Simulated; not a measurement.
# Timings for BSi15C15: PBE, HSE06 and more

The system is a supercell of composition BSi15C15 with a charge of −2 per cell. A run at the HSE06 level (31 atoms, 1×1×1 shifted k mesh) took 30 s, on 8 threads of an Arm Neoverse V1, building on an earlier run. Every run below took under a minute.

Cell: 31 atoms, edges of 7.586 Å, angles of 109.5°, 10.84 Å³ per atom. Single points with forces, run with an electronic-structure code. Settings: a 1×1×1 shifted k mesh; spin-polarised; total moment held. Hardware for each run: 8 threads of an Arm Neoverse V1.

| Method | Basis | Gap (eV) | Largest force (eV/Å) | Net moment (μB) | Wall time | Notes |
| --- | --- | --- | --- | --- | --- | --- |
| LDA | PAW (an earlier set), 420 eV | 0.28 | 0.267 | 1.00 | 6.6 s |  |
| PBE | PAW (an earlier set), 550 eV | 0.50 | 0.014 | 1.00 | 11 s |  |
| r²SCAN | PAW (an earlier set), 500 eV | 0.96 | 0.251 | 1.00 | 10 s |  |
| HSE06 | PAW (an earlier set), 420 eV | – | 0.152 | – | 30 s | started from an earlier run; also populations, field gradients and analysis of states |

No ratio to PBE is drawn for r²SCAN or HSE06, since the runs differ in settings. At one k point in this cell, the results of HSE06 may be off.

The HSE06 run was launched with `dft run input.yaml --threads 8 --pin off --max-ram 19783MiB --backend cpu --events-out ev --progress --plain --runs-dir out`.

Each time is the wall time of a single run on a shared host, where other jobs can slow it. The program was a development build of December 2026, and later builds may differ in speed. With spin, its times can include a search for a lower state. Gaps lie between the cell's highest filled and lowest empty level on the k mesh. The 1×1×1 mesh is coarse, and a denser one would cost more. The results hold for the settings shown, and need not be converged.
